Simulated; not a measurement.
# Ge2NH4Cl at 4 levels of theory: results, times and hardware

Ge2NH4Cl (SMILES [Cl][Ge-]=[NH+][GeH3]) has 8 atoms, and is taken here as neutral and with spin multiplicity 1. A run at the CCSD(T)/def2-SVP level (116 basis functions) needed 20 s, on 2 threads of an Arm Neoverse V2. Every run below took under a minute.

Neighbour distances: Ge–Cl 2.25 Å, Ge–N 1.84 to 1.88 Å, Ge–H 1.55 Å, N–H 1.03 Å. Single points, computed with an electronic-structure code. Each run used 2 threads of an Arm Neoverse V2.
- PBE0 (def2-TZVPD, 227 functions; also forces): 14 s; energy −4670.72816 hartree, HOMO–LUMO gap 5.50 eV, dipole 2.70 D
- MP2 (def2-TZVPP, 225 functions; 24 frozen orbitals): 8.7 s; energy −4668.01195 hartree, correlation energy −0.89408 hartree
- CCSD(T) (def2-SVP, 116 functions; 24 frozen orbitals): 20 s; energy −4667.15788 hartree, correlation energy −0.79538 hartree

No ratio to PBE0/def2-TZVPD is drawn for MP2/def2-TZVPP or CCSD(T)/def2-SVP, since the runs differ in settings.

Another geometry was used too. Neighbour distances: Ge–Cl 2.16 Å, Ge–N 1.83 to 1.84 Å, Ge–H 1.49 to 1.50 Å, N–H 1.01 Å. Single point, run with an electronic-structure code. Settings: def2-SVP (116 functions); no search from other starts. r²SCAN-D4 took 2.8 s on 2 threads of an Arm Neoverse V2. Result: energy −4670.64859 hartree, HOMO–LUMO gap 4.08 eV.

The CCSD(T)/def2-SVP run was launched with `dft run input.yaml --threads 2 --pin off --max-ram 4350MiB --events-out events.jsonl --progress --plain --runs-dir runs`.

Each time is the wall time of a single run on a shared host, where other jobs can slow it. The times of the program are those of a development build of December 2026. Unless noted, its times include a search for a lower state from other starts. Results belong to these settings; their convergence is not shown here.
